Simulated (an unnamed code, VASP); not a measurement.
# Timings for Mg3CdTe4: PBEsol and HSE06

The system is an interface cell of composition Mg3CdTe4. A run at the HSE06 level (8 atoms, 4×3×2 k mesh) finished in 87 min in VASP, with 1 MPI rank on an AMD EPYC (Zen 5).

Cell: 8 atoms, edges of 4.589, 6.489 and 9.071 Å, angles of 90°. Single points with forces and stress, run with VASP 6.6.1. Settings: plane waves to 520 eV with PAW (Cd, Mg, Te); no spin polarisation. Hardware for each run: 1 MPI rank on an AMD EPYC (Zen 5).
- PBEsol (6×4×3 mesh): 2.7 min; gap 1.80 eV, largest force 0.021 eV/Å
- HSE06 (4×3×2 mesh): 87 min; gap 2.68 eV, largest force 0.163 eV/Å

No ratio is drawn from the two times, since the runs differ in settings. The time of HSE06 includes a first step with PBE, which took 70 s.

The cell is the same as above. Single point with forces, populations and analysis of states, run with the unnamed code. Settings: plane waves to 420 eV with PAW; a 4×3×2 k mesh; no spin polarisation. HSE06 result: gap 2.78 eV, largest force 0.143 eV/Å.

Each step of the HSE06 (VASP) run was launched with `mpirun -np 1 vasp_std > vasp.out`.

Times are wall-clock times, each measured once on a shared host, where other jobs can slow it. Gaps lie between the cell's highest filled and lowest empty level on the k mesh. Results belong to these settings; their convergence is not shown here.
